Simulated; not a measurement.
CH6GeSn at 2 levels of theory: results, times and hardware

CH6GeSn (SMILES [CH3][Sn][GeH3]) has 9 atoms, and is taken here as neutral and with spin multiplicity 3, which need not be its ground state. A run at the r²SCAN-D4/def2-SVP level (102 basis functions) finished in 7.5 s, on 2 threads of an Intel Xeon at 2.5 GHz (Skylake/Cascade Lake). Every run below took under ten seconds.

Neighbour distances: Sn–Ge 2.66 Å, Sn–C 2.27 Å, Ge–H 1.51 to 1.52 Å, C–H 1.08 to 1.09 Å. Single points, computed with an electronic-structure code. Settings: unrestricted. Each one ran with 2 threads of an Intel Xeon at 2.5 GHz (Skylake/Cascade Lake).

Method     Basis                     Energy (hartree)  Wall time  Notes
r²SCAN-D4  def2-SVP (102 functions)  −2332.71195       7.5 s      no search from other starts; core potential
HF         STO-3G (56 functions)     −8055.93472       3.0 s

No cost ratio is given, since the runs differ in settings.

The r²SCAN-D4/def2-SVP run was launched with:
    dft run input.yaml --threads 2 --pin off --max-ram 4350MiB --events-out events.jsonl --progress --plain --runs-dir runs

Times are wall-clock times, each measured once on a host shared with other jobs, which makes it rough. The times of the program are those of a development build of December 2026. Unless noted, its times include a search for a lower state from other starts. The results hold for the settings shown, and need not be converged.
